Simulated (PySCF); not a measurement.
# C2H3F3GeO2: results and run times by method

C2H3F3GeO2 has 11 atoms, and is taken here as neutral and with spin multiplicity 1. A run at the PBE0/pcSseg-1 level (175 basis functions) finished in 9.9 s in PySCF, on 1 thread of an Arm Neoverse V1.

Neighbour distances include: Ge–O 2.15 Å, C–F 1.32 to 1.33 Å, C–O 1.25 Å, C–C 1.53 Å. The geometry need not be a minimum. Single point, run with PySCF 2.14.0 (with in-house routines). Settings: pcSseg-1 (175 functions); density fitting; continuum solvent, methanol. PBE0 took 9.9 s on 1 thread of an Arm Neoverse V1. Result: energy −2603.95695 hartree, HOMO–LUMO gap 7.71 eV, dipole 2.43 D.

Another geometry was used too. Neighbour distances include: Ge–O 1.80 Å, C–F 1.33 to 1.35 Å, C–O 1.19 to 1.30 Å, C–C 1.56 Å. The geometry need not be a minimum. Single point, run with PySCF 2.14.0 (with in-house routines). Settings: pcSseg-1 (175 functions); density fitting; continuum solvent, chloroform. revPBE took 7.8 s on 1 thread of an AMD EPYC 7B13 (Zen 3). Result: energy −2604.43538 hartree, HOMO–LUMO gap 4.97 eV, dipole 4.37 D.

Each time is the wall time of a single run on a host shared with other jobs, which makes it rough. The results hold for the settings shown, and need not be converged.
